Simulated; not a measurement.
# The cost of calculations on LiReGa3Si3

The system is a crystal of composition LiReGa3Si3. A run at the r²SCAN level (8 atoms, 6×6×6 k mesh) finished in 39 s, on 1 thread of an Intel Xeon Platinum 8488C (Sapphire Rapids). Every run below took under a minute.

Cell: 8 atoms, space group R3m, edges of 5.371 Å, angles of 74.4°, 17.56 Å³ per atom. Single points with forces and stress, run with an electronic-structure code. Settings: a 6×6×6 k mesh; no spin polarisation. Each one ran with 1 thread of an Intel Xeon Platinum 8488C (Sapphire Rapids).
- PBE (plane waves to 420 eV with PAW): 18 s; no gap, pressure 0.0 GPa, largest force 0.030 eV/Å
- r²SCAN (plane waves to 500 eV with PAW): 39 s; no gap, pressure −2.6 GPa, largest force 0.081 eV/Å

No ratio is drawn from the two times, since the runs differ in settings.

The r²SCAN run was launched with `dft run input.yaml --threads 1 --pin off --max-ram 2560MiB --backend cpu --events-out ev --progress --plain --runs-dir out`.

Each time is the wall time of a single run on a shared host, where other jobs can slow it. The times of the program are those of a development build of December 2026. The results hold for the settings shown, and need not be converged.
